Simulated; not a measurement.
# CH4ClFSiTe: results and run times by method

CH4ClFSiTe (SMILES C[SiH](F)[Te]Cl) has 9 atoms, and is taken here as neutral and with spin multiplicity 1. A run at the r²SCAN-D4/def2-SVP level (110 basis functions) finished in 2.4 s, on 2 threads of an Arm Neoverse V1. Every run below took under ten seconds.

Neighbour distances include: Te–Cl 2.35 Å, Si–Te 2.50 Å, Si–F 1.62 Å, Si–C 1.89 Å. Single points, computed with an electronic-structure code. Hardware for each run: 2 threads of an Arm Neoverse V1.

| Method | Basis | Energy (hartree) | Wall time | Notes |
| --- | --- | --- | --- | --- |
| r²SCAN-D4 | def2-SVP (110 functions) | −1157.80434 | 2.4 s | no search from other starts; core potential |
| HF | STO-3G (59 functions) | −7425.18755 | 0.54 s |  |

No cost ratio is given, since the runs differ in settings.

The r²SCAN-D4/def2-SVP run was launched with `dft run input.yaml --threads 2 --pin off --max-ram 4350MiB --events-out events.jsonl --progress --plain --runs-dir runs`.

Times are wall-clock times, each measured once on a shared host, where other jobs can slow it. The times of the program are those of a development build of December 2026. Unless noted, its times include a search for a lower state from other starts. The results hold for the settings shown, and need not be converged.
